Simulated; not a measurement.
# What PBE and CCSD(T) cost for CH5AlBF

CH5AlBF has 9 atoms, and is taken here as neutral and with spin multiplicity 1. A run at the CCSD(T)/def2-TZVPP level (205 basis functions) needed 66 s, on 2 threads of an Arm Neoverse V2. Every run below took under five minutes.

Neighbour distances include: Al–C 1.92 Å, Al–B 2.03 Å, C–F 1.39 Å, B–C 1.63 Å. Single points, computed with an electronic-structure code. Settings: def2-TZVPP (205 functions). Hardware for each run: 2 threads of an Arm Neoverse V2.
- PBE-D4: 2.3 s; energy −407.93038 hartree
- r²SCAN-D4: 4.5 s; energy −408.14701 hartree
- B3LYP-D4: 2.9 s; energy −408.29699 hartree
- PBE0-D4: 3.0 s; energy −407.96454 hartree, HOMO–LUMO gap 5.43 eV
- ωB97M-V: 9.5 s; energy −408.17132 hartree
- CCSD(T) (8 frozen orbitals): 66 s; energy −407.50615 hartree, correlation energy −0.68455 hartree

On like hardware and at like settings, r²SCAN-D4 took about 2.0 times as long as PBE-D4, ωB97M-V about 4.2 times and CCSD(T) about 29 times.

The CCSD(T) run was launched with `dft run in.yaml --threads 2 --pin off --events-out ev --progress --plain --max-ram 4352MiB`.

Each time is the wall time of a single run on a host shared with other jobs, which makes it rough. The program was a development build of December 2026, and later builds may differ in speed. Unless noted, its times include a search for a lower state from other starts. Results belong to these settings; their convergence is not shown here.
